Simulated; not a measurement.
# How long does r²SCAN take for C2HBeN?

C2HBeN has 5 atoms, and is taken here as neutral and with spin multiplicity 1. A run at the r²SCAN-D4/def2-SVP level (56 basis functions) finished in 7.5 s, on 1 thread of an Intel Xeon at 2.5 GHz (Skylake/Cascade Lake). Every run below took under ten seconds.

Neighbour distances: C–N 1.23 Å, C–C 1.27 Å, Be–C 1.52 Å, N–H 1.00 Å. Single points, computed with an electronic-structure code. Each run used 1 thread of an Intel Xeon at 2.5 GHz (Skylake/Cascade Lake).

| Method | Basis | Energy (hartree) | Wall time | Notes |
| --- | --- | --- | --- | --- |
| r²SCAN-D4 | def2-SVP (56 functions) | −145.94122 | 7.5 s | no search from other starts |
| HF | STO-3G (21 functions) | −143.30160 | 0.77 s |  |

No ratio is drawn from the two times, since the runs differ in settings.

The r²SCAN-D4/def2-SVP run was launched with `dft run input.yaml --threads 1 --pin off --max-ram 2610MiB --events-out events.jsonl --progress --plain --runs-dir runs`.

Times are wall-clock times, each measured once on a host shared with other jobs, which makes it rough. The times of the program are those of a development build of December 2026. Unless noted, its times include a search for a lower state from other starts. The results hold for the settings shown, and need not be converged.
